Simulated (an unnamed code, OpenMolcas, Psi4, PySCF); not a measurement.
The cost of calculations on CHCl2F

CHCl2F (SMILES FC(Cl)Cl) has 5 atoms, and is taken here as neutral and with spin multiplicity 3, which need not be its ground state. A run at the CCSD(T)/def2-SVPD level (105 basis functions) finished in 3.6 min in the unnamed code, on 1 thread of an Arm Neoverse V2.

Neighbour distances: C–Cl 1.76 Å, C–F 1.34 Å, C–H 1.09 Å. Single points, computed with the unnamed code. Settings: def2-SVPD (105 functions); unrestricted. Hardware for each run: 1 thread of an Arm Neoverse V2.

Method   Energy (hartree)  Correlation energy (hartree)  Wall time  Notes
BLYP     −1058.30881       –                             22 s
SVWN5    −1054.39412       –                             13 s
r²SCAN   −1058.20734       –                             42 s
HF       −1056.24211       –                             21 s
B3LYP    −1058.35348       –                             26 s
PBE0     −1057.88234       –                             32 s
ωB97M-V  −1058.22785       –                             4.8 min
B2PLYP   −1057.91437       –                             47 s       12 frozen orbitals
MP2      −1056.85051       −0.60840                      26 s       12 frozen orbitals
RPA@PBE  −1057.18373       −1.01508                      38 s       12 frozen orbitals
CCSD(T)  −1056.90993       −0.66781                      3.6 min    12 frozen orbitals

No ratio to BLYP is drawn for the higher levels, because of different settings or searches for a lower state. MP2 gives 91 % of the correlation energy of CCSD(T).

The geometry is the same as above. Single points, run with Psi4 1.11. Settings: def2-SVPD (105 functions); unrestricted. Hardware for each run: 1 thread of an Intel Xeon Platinum 8259CL (Cascade Lake).

Method      Energy (hartree)  Correlation energy (hartree)  Dipole (D)  Notes
PBE         −1057.82415       –                             1.05
r²SCAN      −1058.20722       –                             1.15
HF          −1056.18968       –                             1.31        also forces
ωB97X-V     −1058.10755       –                             1.16
DSD-PBEP86  −1057.39899       –                             –           12 frozen orbitals; density fitting for correlation
MP2         −1056.83722       −0.64754                      –           12 frozen orbitals
MP3         −1056.86018       −0.67049                      –           12 frozen orbitals
CCSD        −1056.86641       −0.67672                      –           12 frozen orbitals

MP2 gives 96 % of the correlation energy of CCSD.

The geometry is the same as above. Single points, run with PySCF 2.14.0. Settings: def2-SVPD (105 functions); unrestricted. Hardware for each run: 1 thread of an AMD EPYC 9R45 (Zen 5).

Method  Energy (hartree)  Dipole (D)  Notes
PBE     −1057.82415       1.05
r²SCAN  −1058.20733       1.15
B3LYP   −1058.35348       1.14
B2PLYP  −1057.90317       –           12 frozen orbitals

The geometry is the same as above. Single points, computed with OpenMolcas 26.06. Settings: def2-SVPD (105 functions); unrestricted. Each one ran with 1 thread of an Arm Neoverse V1.

Method  Energy (hartree)  Dipole (D)
PBE     −1057.82415       1.05
r²SCAN  −1058.20740       1.15
HF      −1056.18968       1.31
PBE0    −1057.88234       1.16

The CCSD(T) run was launched with:
    dft run input.yaml --threads 1 --pin off --max-ram 3480MiB --events-out events.jsonl --progress --plain --runs-dir runs

Each time is the wall time of a single run on a shared host, where other jobs can slow it. The times of the unnamed code are those of a development build of December 2026. Unless noted, its times include a search for a lower state from other starts. Results belong to these settings; their convergence is not shown here.
